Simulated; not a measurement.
# BO: results and run times by method

BO has 2 atoms, and is taken here as neutral and with spin multiplicity 6, which need not be its ground state. A run at the CCSDT(Q)/cc-pVTZ level (60 basis functions) finished in 53 s, on 1 thread of an Arm Neoverse V1.

Neighbour distances: B–O 1.40 Å. The geometry need not be a minimum. Single points, run with an electronic-structure code.

| Method | Basis | Energy (hartree) | Correlation energy (hartree) | Wall time | Hardware | Notes |
| --- | --- | --- | --- | --- | --- | --- |
| PBE | cc-pVTZ (60 functions) | −99.48175 | – | 0.63 s | 1 thread, Arm Neoverse V1 | unrestricted |
| revPBE | cc-pVTZ (60 functions) | −99.57793 | – | 0.69 s | 1 thread, Arm Neoverse V1 | unrestricted |
| r²SCAN | cc-pVTZ (60 functions) | −99.56873 | – | 1.5 s | 1 thread, Arm Neoverse V1 | unrestricted |
| HF | cc-pVTZ (60 functions) | −99.22830 | – | 0.21 s | 1 thread, Arm Neoverse V1 | unrestricted |
| B3LYP | cc-pVTZ (60 functions) | −99.60330 | – | 0.78 s | 1 thread, Arm Neoverse V1 | unrestricted |
| PBE0 | cc-pVTZ (60 functions) | −99.50103 | – | 0.69 s | 1 thread, Arm Neoverse V1 | unrestricted |
| ωB97M-V | cc-pVTZ (60 functions) | −99.56883 | – | 2.3 s | 1 thread, Arm Neoverse V1 | unrestricted |
| B2PLYP | cc-pVTZ (60 functions) | −99.53262 | – | 0.91 s | 1 thread, Arm Neoverse V1 | 2 frozen orbitals; unrestricted |
| RPA@PBE | cc-pVTZ (60 functions) | −99.56155 | −0.34549 | 0.81 s | 1 thread, Arm Neoverse V1 | 2 frozen orbitals; unrestricted |
| SC-NEVPT2(5,7) | cc-pVDZ (28 functions) | −99.32251 | – | 1.1 s | 1 thread, Arm Neoverse V2 | frozen core; restricted open-shell |
| CCSD(T) | cc-pVTZ (60 functions) | −99.42392 | −0.19562 | 1.9 s | 1 thread, Arm Neoverse V1 | 2 frozen orbitals; unrestricted |
| CCSD(T) | def2-QZVPP (114 functions) | −99.44684 | −0.20976 | 2.8 s | 4 threads, Arm Neoverse V2 | 2 frozen orbitals; unrestricted |
| CCSDT | cc-pVDZ (28 functions) | −99.34896 | −0.15019 | 3.7 s | 1 thread, Arm Neoverse V2 | no frozen orbitals; unrestricted |
| CCSDT(Q) | cc-pVTZ (60 functions) | −99.42456 | −0.19626 | 53 s | 1 thread, Arm Neoverse V1 | 2 frozen orbitals; unrestricted |
| CCSDTQ | 6-31G (18 functions) | −99.23735 | −0.07274 | 16 s | 1 thread, Arm Neoverse V1 | 2 frozen orbitals; unrestricted |
| full CI | 6-31G (18 functions) | −99.23727 | – | 5.5 s | 1 thread, Arm Neoverse V1 | 2 frozen orbitals; restricted open-shell |
| full CI | 6-31G (18 functions) | −99.23727 | – | 2.8 s | 1 × NVIDIA H100 + 1 thread, AMD EPYC 7R13 (Zen 3) | 2 frozen orbitals; restricted open-shell |

No ratio to PBE/cc-pVTZ is drawn for the higher levels, because of different hardware or settings or searches for a lower state. CCSDT(Q)/cc-pVTZ lies 0.64 millihartree below CCSD(T)/cc-pVTZ.

The CCSDT(Q)/cc-pVTZ run was launched with `dft run in.yaml --threads 1 --pin off --events-out ev --progress --plain --max-ram 2393MiB`.

Each time is the wall time of a single run on a host shared with other jobs, which makes it rough. Other jobs may have used the GPU too. The program was a development build of December 2026, and later builds may differ in speed. Unless noted, its times include a search for a lower state from other starts. The results hold for the settings shown, and need not be converged.
